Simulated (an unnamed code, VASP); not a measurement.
# The cost of calculations on SnF3

The system is a crystal of composition SnF3. A relaxation of cell and atoms at the r²SCAN+rVV10 level (8 atoms, 4×4×4 k mesh) needed 1.7 min in the unnamed code, on 4 threads of an Arm Neoverse V1.

Starting cell: 8 atoms, space group C2/m, edges of 6.144, 6.144 and 5.837 Å, angles of 108.4°, 108.4° and 60°, 22.20 Å³ per atom. Relaxation of cell and atoms, run with the unnamed code. Settings: plane waves to 500 eV with PAW; a 4×4×4 k mesh; no spin polarisation. r²SCAN+rVV10 took 1.7 min on 4 threads of an Arm Neoverse V1. Result: relaxed volume 19.20 Å³/atom, gap 0.72 eV.

The cell is the same as at the start above. Single point with forces and stress, run with VASP 6.6.1. Settings: plane waves to 600 eV with PAW (F, Sn_d); a 4×4×4 k mesh; no spin polarisation; PBEsol. Result: gap 0.80 eV, pressure 0.1 GPa, largest force 0.048 eV/Å.

The r²SCAN+rVV10 run was launched with `dft run input.yaml --threads 4 --pin off --max-ram 4608MiB --backend cpu --events-out ev --progress --plain --runs-dir out`.

Times are wall-clock times, each measured once on a shared host, where other jobs can slow it. The times of the unnamed code are those of a development build of December 2026. Gaps are read on the k mesh, which can miss the band edges. Results belong to these settings; their convergence is not shown here.
